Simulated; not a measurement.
# What PBE and PBE0 cost for GaPH3Cl3

GaPH3Cl3 has 8 atoms, and is taken here with a charge of +1 and with spin multiplicity 2. A run at the PBE0-D4/def2-TZVP level (214 basis functions) needed 43 s, on 2 threads of an AMD EPYC 7R13 (Zen 3).

Neighbour distances: Ga–Cl 2.16 Å, Ga–P 2.49 Å, P–H 1.42 Å. Single points, computed with an electronic-structure code. Settings: def2-TZVP (214 functions); unrestricted; no search from other starts. Each run used 2 threads of an AMD EPYC 7R13 (Zen 3).
- PBE-D4 (started from an earlier run): 7.5 s; energy −3647.46253 hartree
- LC-ωPBE (started from an earlier run): 24 s; energy −3647.69879 hartree
- PBE0-D4: 43 s; energy −3647.62669 hartree

No ratio to PBE-D4 is drawn for LC-ωPBE or PBE0-D4, because of different settings or a start from an earlier run.

The starting geometry is the same as above. Geometry optimisation, run with an electronic-structure code. Settings: def2-SVP (119 functions); unrestricted; no search from other starts. r²SCAN-D4 took 49 s on 2 threads of an AMD EPYC 7R13 (Zen 3). Result: energy −3647.51991 hartree.

The PBE0-D4/def2-TZVP run was launched with `dft run in.yaml --threads 2 --pin off --events-out ev --progress --plain --max-ram 32768MiB --backend cpu`.

Times are wall-clock times, each measured once on a host shared with other jobs, which makes it rough. The times of the program are those of a development build of December 2026. The results hold for the settings shown, and need not be converged.
